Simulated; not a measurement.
# Timings for Zr4P: PBE and r²SCAN

The system is a crystal of composition Zr4P. A run at the r²SCAN level (5 atoms, 6×6×10 k mesh) needed 39 s, on 1 thread of an Arm Neoverse V2. Every run below took under five minutes.

Starting cell: 5 atoms, space group Cmmm, edges of 5.793, 5.793 and 3.543 Å, angles of 90°, 90° and 108.3°, 22.58 Å³ per atom. Relaxation of cell and atoms, computed with an electronic-structure code. Settings: plane waves to 420 eV with PAW; a 6×6×10 k mesh; no spin polarisation. PBE took 86 s on 1 thread of an Arm Neoverse V2. Result: relaxed volume 22.57 Å³/atom, no gap.

Another cell: 5 atoms, space group Cmmm, edges of 5.834, 5.834 and 3.492 Å, angles of 90°, 90° and 108.3°, 22.57 Å³ per atom. Single point with forces and stress, computed with an electronic-structure code. Settings: plane waves to 500 eV with PAW; a 6×6×10 k mesh; no spin polarisation. r²SCAN took 39 s on 1 thread of an Arm Neoverse V2. Result: no gap, pressure 0.2 GPa, largest force 0.065 eV/Å.

The r²SCAN run was launched with `dft run input.yaml --threads 1 --pin off --max-ram 2560MiB --backend cpu --events-out ev --progress --plain --runs-dir out`.

Times are wall-clock times, each measured once on a host shared with other jobs, which makes it rough. The times of the program are those of a development build of December 2026. The results hold for the settings shown, and need not be converged.
